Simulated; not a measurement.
# What PBE and G₀W₀@HSE06 cost for GeS2

The system is a crystal of composition GeS2. A run at the G₀W₀@HSE06 level (6 atoms, 4×4×2 k mesh) needed 36 s, on one NVIDIA H100 GPU and 2 threads of an AMD EPYC 7R13 (Zen 3). Every run below took under five minutes.

Cell: 6 atoms, space group P4_2/nmc, edges of 3.487, 3.487 and 11.380 Å, angles of 90°, 23.07 Å³ per atom. Single points, run with an electronic-structure code. Settings: no spin polarisation.

| Method | Basis | k mesh | Gap (eV) | Pressure (GPa) | Largest force (eV/Å) | Wall time | Hardware | Notes |
| --- | --- | --- | --- | --- | --- | --- | --- | --- |
| PBE | PAW, 420 eV | 4×4×2 | 1.13 | 2.8 | 0.293 | 2.2 s | 1 thread, Intel Xeon Platinum 8488C (Sapphire Rapids) | also forces and stress |
| r²SCAN | PAW, 500 eV | 8×8×2 | 1.53 | 0.1 | 0.002 | 8.5 s | 2 threads, AMD EPYC 7R13 (Zen 3) | also forces, stress and bands on a path |
| HSE06 | PAW, 420 eV | 6×6×2 | 2.27 | 0.0 | 0.127 | 44 s | 1 × NVIDIA H100 + 2 threads, AMD EPYC 7R13 (Zen 3) | also forces, stress, bands on a path and fields on a grid |
| PBE0 | PAW, 420 eV | 6×6×2 | 2.98 | −0.1 | 0.148 | 51 s | 1 × NVIDIA H100 + 2 threads, AMD EPYC 7R13 (Zen 3) | also forces, stress, bands on a path and fields on a grid |
| G₀W₀@HSE06 | PAW, 420 eV | 4×4×2 | 3.03 | – | – | 36 s | 1 × NVIDIA H100 + 2 threads, AMD EPYC 7R13 (Zen 3) | 314 empty bands; screening to 100 eV; contour deformation |
| G₀W₀@PBEsol | PAW, 420 eV | 4×4×2 | 2.39 | – | – | 16 s | 1 × NVIDIA H100 + 2 threads, AMD EPYC 7R13 (Zen 3) | 696 empty bands; screening to 170 eV; contour deformation |

No ratio to PBE is drawn for the higher levels, since the runs differ in hardware and settings. The 3.03 eV of G₀W₀@HSE06 is a quasiparticle gap; its starting point has 2.29 eV.

The starting cell is the same as above. Relaxations of cell and atoms, run with an electronic-structure code. Settings: an 8×8×4 k mesh; no spin polarisation. Hardware for each run: 1 thread of an Intel Xeon Platinum 8259CL (Cascade Lake).

| Method | Basis | Relaxed volume (Å³/atom) | Gap (eV) | Wall time |
| --- | --- | --- | --- | --- |
| PBE | PAW, 420 eV | 26.76 | 1.08 | 2.6 min |
| r²SCAN | PAW, 500 eV | 23.28 | 1.53 | 1.9 min |

No ratio is drawn from the two times, since the runs differ in settings.

The r²SCAN (relaxation) run was launched with `dft run input.yaml --threads 1 --pin off --max-ram 2560MiB --backend cpu --events-out ev --progress --plain --runs-dir out`.

Each time is the wall time of a single run on a shared host, where other jobs can slow it. Other jobs may have used the GPU too. The program was a development build of December 2026, and later builds may differ in speed. Gaps are read on the k mesh, which can miss the band edges. The results hold for the settings shown, and need not be converged.
